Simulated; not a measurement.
# Al6O: results and run times by method

The system is a crystal of composition Al6O. A run at the r²SCAN level (7 atoms, 12×12×2 k mesh) took 6.6 s, on 1 thread of an Intel Xeon 6975P-C (Granite Rapids). Every run below took under a minute.

Cell: 7 atoms, space group P-3m1, edges of 2.854, 2.854 and 14.415 Å, angles of 90°, 90° and 120°, 14.53 Å³ per atom. Single points with forces and stress, run with an electronic-structure code. Settings: a 12×12×2 k mesh; no spin polarisation. Each one ran with 1 thread of an Intel Xeon 6975P-C (Granite Rapids).
- PBE (plane waves to 420 eV with PAW; also bands on a path, DOS, Bader charges, populations and fields on a grid): 46 s; no gap, pressure 0.0 GPa, largest force 0.002 eV/Å
- r²SCAN (plane waves to 500 eV with PAW): 6.6 s; no gap, pressure −3.7 GPa, largest force 0.045 eV/Å

No ratio is drawn from the two times, since the runs differ in settings.

The r²SCAN run was launched with `dft run input.yaml --threads 1 --pin off --max-ram 2560MiB --backend cpu --events-out ev --progress --plain --runs-dir out`.

Each time is the wall time of a single run on a shared host, where other jobs can slow it. The times of the program are those of a development build of December 2026. The results hold for the settings shown, and need not be converged.
